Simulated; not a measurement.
# How long does CCSD(T) take for Cs3F3?

Cs3F3 has 6 atoms, and is taken here as neutral and with spin multiplicity 1. A run at the CCSD(T)/def2-TZVP level (180 basis functions) needed 2.0 min, on 4 threads of an Arm Neoverse V2, building on an earlier run. Every run below took under five minutes.

Neighbour distances: Cs–Cs 4.86 Å, Cs–F 2.62 Å. Single points, run with an electronic-structure code. Settings: def2-TZVP (180 functions); no search from other starts; core potential; started from an earlier run. Hardware for each run: 4 threads of an Arm Neoverse V2.

| Method | Energy (hartree) | Correlation energy (hartree) | HOMO–LUMO gap (eV) | Dipole (D) | Wall time | Notes |
| --- | --- | --- | --- | --- | --- | --- |
| LDA | −358.30337 | – | 4.54 | – | 1.2 s |  |
| PBE-D4 | −360.14429 | – | 4.26 | 0.01 | 2.6 s | also forces |
| B97M-V | −360.31588 | – | 4.71 | – | 15 s |  |
| r²SCAN-D4 | −360.31238 | – | 5.06 | – | 4.3 s |  |
| LC-ωPBE | −360.32116 | – | 9.84 | – | 2.6 s |  |
| PBE0-D4 | −360.11156 | – | 6.39 | – | 3.1 s |  |
| r²SCAN0-D4 | −360.21258 | – | 6.93 | – | 5.5 s |  |
| B2PLYP | −360.00196 | – | – | – | 5.5 s | 3 frozen orbitals |
| RPA@PBE | −359.85365 | −1.66107 | – | – | 5.5 s | 3 frozen orbitals |
| CCSD(T) | −359.41920 | −1.16288 | – | – | 2.0 min | 3 frozen orbitals |

No ratio to PBE-D4 is drawn for the higher levels, since the runs differ in settings.

The CCSD(T) run was launched with `dft run in.yaml --threads 4 --pin off --events-out ev --progress --plain --max-ram 3916MiB`.

Each time is the wall time of a single run on a shared host, where other jobs can slow it. The program was a development build of December 2026, and later builds may differ in speed. The results hold for the settings shown, and need not be converged.
